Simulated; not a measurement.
# CBrCl2Si: results and run times by method

CBrCl2Si (SMILES Cl[Si](Cl)=[C]Br) has 5 atoms, and is taken here as neutral and with spin multiplicity 2. A run at the CCSD(T)/def2-SVP level (100 basis functions) needed 38 s, on 2 threads of an Arm Neoverse V2.

Neighbour distances: C–Br 1.79 Å, Si–Cl 2.04 Å, Si–C 1.69 Å. Single points, run with an electronic-structure code. Settings: unrestricted. Each one ran with 2 threads of an Arm Neoverse V2.

| Method | Basis | Energy (hartree) | Correlation energy (hartree) | Dipole (D) | Wall time | Notes |
| --- | --- | --- | --- | --- | --- | --- |
| PBE0 | def2-TZVPD (229 functions) | −3821.41307 | – | 0.55 | 35 s | also forces |
| MP2 | def2-TZVPP (205 functions) | −3819.10966 | −0.85981 | – | 32 s | 25 frozen orbitals |
| CCSD(T) | def2-SVP (100 functions) | −3818.19856 | −0.73412 | – | 38 s | 25 frozen orbitals |

No ratio to PBE0/def2-TZVPD is drawn for MP2/def2-TZVPP or CCSD(T)/def2-SVP, since the runs differ in settings. ⟨S²⟩ of the unrestricted determinant reaches 1.29, against 0.75 for a pure spin state.

Another geometry was used too. Neighbour distances: C–Br 1.89 Å, Si–Cl 2.00 to 2.01 Å, Si–C 1.79 Å. Single point, computed with an electronic-structure code. Settings: def2-SVP (100 functions); unrestricted; no search from other starts. r²SCAN-D4 took 11 s on 2 threads of an Arm Neoverse V2. Result: energy −3821.27621 hartree.

The CCSD(T)/def2-SVP run was launched with `dft run input.yaml --threads 2 --pin off --max-ram 4350MiB --events-out events.jsonl --progress --plain --runs-dir runs`.

Each time is the wall time of a single run on a shared host, where other jobs can slow it. The program was a development build of December 2026, and later builds may differ in speed. Unless noted, its times include a search for a lower state from other starts. Results belong to these settings; their convergence is not shown here.
